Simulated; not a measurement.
# How long does PBE0 take for TiHSF3?

TiHSF3 has 6 atoms, and is taken here with a charge of +1 and with spin multiplicity 2. A run at the PBE0/def2-TZVPD level (223 basis functions) needed 9.9 s, on 2 threads of an Intel Xeon 6975P-C (Granite Rapids). Every run below took under a minute.

Neighbour distances: Ti–S 2.27 Å, Ti–F 1.72 to 1.73 Å, S–H 1.36 Å. Single point, computed with an electronic-structure code. Settings: def2-TZVPD (223 functions); unrestricted. PBE0 took 9.9 s on 2 threads of an Intel Xeon 6975P-C (Granite Rapids). Result: energy −1547.18804 hartree.

Another geometry was used too. Neighbour distances: Ti–S 2.27 Å, Ti–F 1.74 Å, S–H 1.35 Å. Single point with forces, run with an electronic-structure code. Settings: x2c-TZVPPall (213 functions); unrestricted. LDA took 24 s on 4 threads of an Intel Xeon at 2.5 GHz. Result: energy −1548.19526 hartree.

The PBE0/def2-TZVPD run was launched with `dft run input.yaml --threads 2 --pin off --max-ram 5220MiB --events-out events.jsonl --progress --plain --runs-dir runs`.

Times are wall-clock times, each measured once on a shared host, where other jobs can slow it. The program was a development build of December 2026, and later builds may differ in speed. Unless noted, its times include a search for a lower state from other starts. The results hold for the settings shown, and need not be converged.
